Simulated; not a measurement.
# What r²SCAN and CCSD(T) cost for C2H6FNSi2

C2H6FNSi2 (SMILES C#CN([SiH3])[SiH2]F) has 12 atoms, and is taken here as neutral and with spin multiplicity 1. A run at the CCSD(T)/def2-SVP level (122 basis functions) needed 12 s, on 2 threads of an Intel Xeon Platinum 8375C (Ice Lake). Every run below took under a minute.

Neighbour distances include: Si–F 1.62 Å, Si–N 1.75 to 1.78 Å, C–N 1.35 Å, C–C 1.22 Å. Single points, computed with an electronic-structure code. Each one ran with 2 threads of an Intel Xeon Platinum 8375C (Ice Lake).
- MP2 (def2-TZVPP, 292 functions; 14 frozen orbitals): 7.8 s; energy −812.14641 hartree, correlation energy −1.00196 hartree
- CCSD(T) (def2-SVP, 122 functions; 14 frozen orbitals): 12 s; energy −811.52183 hartree, correlation energy −0.87161 hartree

No ratio is drawn from the two times, since the runs differ in settings.

Another geometry was used too. Neighbour distances include: Si–F 1.61 Å, Si–N 1.74 to 1.76 Å, C–N 1.34 Å, C–C 1.20 Å. Single point, computed with an electronic-structure code. Settings: def2-SVP (122 functions); no search from other starts. r²SCAN-D4 took 1.6 s on 2 threads of an Intel Xeon Platinum 8375C (Ice Lake). Result: energy −812.87566 hartree, HOMO–LUMO gap 5.50 eV.

The CCSD(T)/def2-SVP run was launched with `dft run input.yaml --threads 2 --pin off --max-ram 5220MiB --events-out events.jsonl --progress --plain --runs-dir runs`.

Each time is the wall time of a single run on a host shared with other jobs, which makes it rough. The times of the program are those of a development build of December 2026. Unless noted, its times include a search for a lower state from other starts. Results belong to these settings; their convergence is not shown here.
